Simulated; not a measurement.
# CH20Si10 at 3 levels of theory: results, times and hardware

CH20Si10 has 31 atoms, and is taken here with a charge of −1 and with spin multiplicity 2. A run at the PBE0-D4/def2-SVP level (294 basis functions) took 23 s, on 4 threads of an AMD EPYC 9R45 (Zen 5). Every run below took under five minutes.

Neighbour distances: Si–Si 2.35 to 2.36 Å, Si–C 1.90 Å, Si–H 1.51 Å, C–H 1.11 Å. Single points, computed with an electronic-structure code. Settings: unrestricted; no search from other starts. Each one ran with 4 threads of an AMD EPYC 9R45 (Zen 5).
- PBE-D4 (def2-SVP, 294 functions; started from an earlier run): 8.0 s; energy −2942.65484 hartree
- B97 (def2-mTZVP, 299 functions; also forces): 73 s; energy −2944.73744 hartree
- PBE0-D4 (def2-SVP, 294 functions): 23 s; energy −2942.96299 hartree

No ratio to PBE-D4/def2-SVP is drawn for B97/def2-mTZVP or PBE0-D4/def2-SVP, since the runs differ in settings. The highest filled level lies above zero in at least one run, where the extra charge is then held only by the finite basis.

The PBE0-D4/def2-SVP run was launched with `dft run in.yaml --threads 4 --pin off --events-out ev --progress --plain --max-ram 6963MiB`.

Times are wall-clock times, each measured once on a shared host, where other jobs can slow it. The program was a development build of December 2026, and later builds may differ in speed. Results belong to these settings; their convergence is not shown here.
